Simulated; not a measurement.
# Timings for C3H9N6Tb: PBE, MP2 and more

C3H9N6Tb has 19 atoms, and is taken here as neutral and with spin multiplicity 7, which need not be its ground state. A run at the MP2/def2-SVP level (249 basis functions) took 63 s, on 4 threads of an Arm Neoverse V2, building on an earlier run. Every run below took under ten minutes.

Neighbour distances include: Tb–N 2.37 Å, Tb–C 2.76 Å, C–N 1.33 Å, N–H 1.01 Å. Single points, computed with an electronic-structure code. Settings: unrestricted; no search from other starts; core potential. Each run used 4 threads of an Arm Neoverse V2.

| Method | Basis | Energy (hartree) | Correlation energy (hartree) | Dipole (D) | Wall time | Notes |
| --- | --- | --- | --- | --- | --- | --- |
| PBE-D4 | def2-SVP (249 functions) | −1271.21915 | – | – | 46 s | started from an earlier run |
| r²SCAN-D4 | def2-TZVP (426 functions) | −1271.77947 | – | 0.06 | 5.8 min | started from an earlier run; also forces |
| HF | def2-mTZVP (267 functions) | −1267.01286 | – | 0.07 | 22 s | also forces |
| PBE0-D4 | def2-SVP (249 functions) | −1271.09391 | – | – | 59 s | started from an earlier run |
| MP2 | def2-SVP (249 functions) | −1268.83363 | −2.27603 | – | 63 s | 13 frozen orbitals; started from an earlier run |

No ratio to PBE-D4/def2-SVP is drawn for r²SCAN-D4/def2-TZVP, PBE0-D4/def2-SVP or MP2/def2-SVP, because of different settings or a start from an earlier run.

The MP2/def2-SVP run was launched with `dft run in.yaml --threads 4 --pin off --events-out ev --progress --plain --max-ram 6963MiB`.

Times are wall-clock times, each measured once on a shared host, where other jobs can slow it. The times of the program are those of a development build of December 2026. The results hold for the settings shown, and need not be converged.
